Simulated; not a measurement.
# What LDA and r²SCAN cost for Ru36H

The system is a supercell of composition Ru36H. A run at the r²SCAN level (37 atoms, 2×2×2 k mesh) needed 14 s, on one NVIDIA H100 GPU and 2 threads of an AMD EPYC 7R13 (Zen 3). Every run below took under a minute.

Cell: 37 atoms, edges of 8.168, 8.168 and 8.574 Å, angles of 90°, 90° and 120°, 13.39 Å³ per atom. Single points with forces, run with an electronic-structure code. Settings: a 2×2×2 k mesh; no spin polarisation. Each one ran with one NVIDIA H100 GPU and 2 threads of an AMD EPYC 7R13 (Zen 3).
- LDA (plane waves to 420 eV with PAW (an earlier set)): 12 s; no gap, largest force 0.071 eV/Å
- PBEsol (plane waves to 420 eV with PAW (an earlier set)): 8.6 s; no gap, largest force 0.032 eV/Å
- r²SCAN (plane waves to 500 eV with PAW (an earlier set)): 14 s; no gap, largest force 0.035 eV/Å

No ratio to LDA is drawn for r²SCAN, since the runs differ in settings.

Each time is the wall time of a single run on a shared host, where other jobs can slow it. Other jobs may have used the GPU too. The times of the program are those of a development build of December 2026. The results hold for the settings shown, and need not be converged.
